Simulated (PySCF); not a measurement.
What OLYP and PBE0 cost for C5H10O2Si

C5H10O2Si (SMILES C=CCCC(=O)O[SiH3]) has 18 atoms, and is taken here as neutral and with spin multiplicity 1. A TDDFT calculation at the PBE0/def2-SVPD level (250 basis functions) finished in 24 s in PySCF, on 1 thread of an AMD EPYC 9R45 (Zen 5).

Neighbour distances include: Si–O 1.66 Å, C–O 1.20 to 1.32 Å, C–C 1.32 to 1.54 Å, Si–H 1.46 Å. TDDFT calculations with polarisability, computed with PySCF 2.14.0 (with in-house routines). Settings: def2-SVPD (250 functions); density fitting. Each run used 1 thread of an AMD EPYC 9R45 (Zen 5).

Method  Lowest singlet excitation (eV)  HOMO–LUMO gap (eV)  Wall time  Notes
OLYP    5.38                            5.27                27 s       1 singlet; Tamm–Dancoff
PBE0    5.78                            7.58                24 s       6 singlets and 2 triplets

No cost ratio is given, since the runs differ in settings.

Times are wall-clock times, each measured once on a shared host, where other jobs can slow it. The results hold for the settings shown, and need not be converged.
